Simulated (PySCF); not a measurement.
# The cost of calculations on C8H9B

C8H9B (SMILES C#CC=CCBC#CC) has 18 atoms, and is taken here as neutral and with spin multiplicity 1. An NMR calculation at the PBE0/pcSseg-1 level (198 basis functions) finished in 32 s in PySCF, on 1 thread of an Arm Neoverse V2. Every run below took under a minute.

Neighbour distances: C–C 1.20 to 1.49 Å, B–C 1.50 to 1.59 Å, C–H 1.05 to 1.10 Å, B–H 1.17 Å. NMR calculations, computed with PySCF 2.14.0 (with in-house routines). Settings: density fitting. Each one ran with 1 thread of an Arm Neoverse V2.

| Method | Basis | Mean C shielding (ppm) | Mean H shielding (ppm) | HOMO–LUMO gap (eV) | Wall time | Notes |
| --- | --- | --- | --- | --- | --- | --- |
| LDA | 6-31G* (144 functions) | 106.9 | 28.14 | 2.62 | 19 s | also fields on a grid |
| PBE0 | pcSseg-1 (198 functions) | 94.0 | 27.96 | 4.73 | 32 s | also field gradients, a triplet excitation and fields on a grid |
| X3LYP | pcSseg-1 (198 functions) | 89.6 | 28.12 | 4.45 | 25 s | also field gradients and a triplet excitation |

No ratio to LDA/6-31G* is drawn for PBE0/pcSseg-1 or X3LYP/pcSseg-1, since the runs differ in settings.

Each time is the wall time of a single run on a host shared with other jobs, which makes it rough. The results hold for the settings shown, and need not be converged.
